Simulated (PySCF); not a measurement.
# What KT2 and PBE0 cost for C5H11BO3

C5H11BO3 (SMILES CC(C)OB1OCCO1) has 20 atoms, and is taken here as neutral and with spin multiplicity 1. An NMR calculation at the PBE0/pcSseg-1 level (208 basis functions) finished in 39 s in PySCF, on 1 thread of an Arm Neoverse V1. Every run below took under a minute.

Neighbour distances: C–O 1.41 to 1.42 Å, B–O 1.35 to 1.38 Å, C–C 1.51 to 1.55 Å, C–H 1.10 Å. NMR calculations, run with PySCF 2.14.0 (with in-house routines). Settings: pcSseg-1 (208 functions); density fitting. Each run used 1 thread of an Arm Neoverse V1.

| Method | Mean C shielding (ppm) | Mean H shielding (ppm) | HOMO–LUMO gap (eV) | Wall time | Notes |
| --- | --- | --- | --- | --- | --- |
| KT2 | 131.7 | 28.63 | 6.73 | 52 s |  |
| PBE0 | 134.0 | 28.64 | 9.28 | 39 s | continuum solvent, dimethylsulfoxide |

No ratio is drawn from the two times, since the runs differ in settings.

Times are wall-clock times, each measured once on a host shared with other jobs, which makes it rough. Results belong to these settings; their convergence is not shown here.
